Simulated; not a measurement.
# How long does r²SCAN take for C2H4AlO?

C2H4AlO has 8 atoms, and is taken here with a charge of +1 and with spin multiplicity 1. A run at the r²SCAN-D4/def2-SVP level (80 basis functions) took 2.0 s, on 2 threads of an Intel Xeon at 2.5 GHz (Skylake/Cascade Lake). Every run below took under ten seconds.

Neighbour distances include: Al–O 1.61 Å, Al–C 2.35 to 2.37 Å, C–C 1.22 Å, Al–H 1.49 Å. Single points, computed with an electronic-structure code. Each one ran with 2 threads of an Intel Xeon at 2.5 GHz (Skylake/Cascade Lake).

| Method | Basis | Energy (hartree) | HOMO–LUMO gap (eV) | Wall time | Notes |
| --- | --- | --- | --- | --- | --- |
| r²SCAN-D4 | def2-SVP (80 functions) | −395.65424 | 4.46 | 2.0 s | no search from other starts |
| HF | STO-3G (28 functions) | −389.74091 | – | 0.29 s |  |

No cost ratio is given, since the runs differ in settings.

The r²SCAN-D4/def2-SVP run was launched with `dft run input.yaml --threads 2 --pin off --max-ram 4350MiB --events-out events.jsonl --progress --plain --runs-dir runs`.

Times are wall-clock times, each measured once on a shared host, where other jobs can slow it. The times of the program are those of a development build of December 2026. Unless noted, its times include a search for a lower state from other starts. Results belong to these settings; their convergence is not shown here.
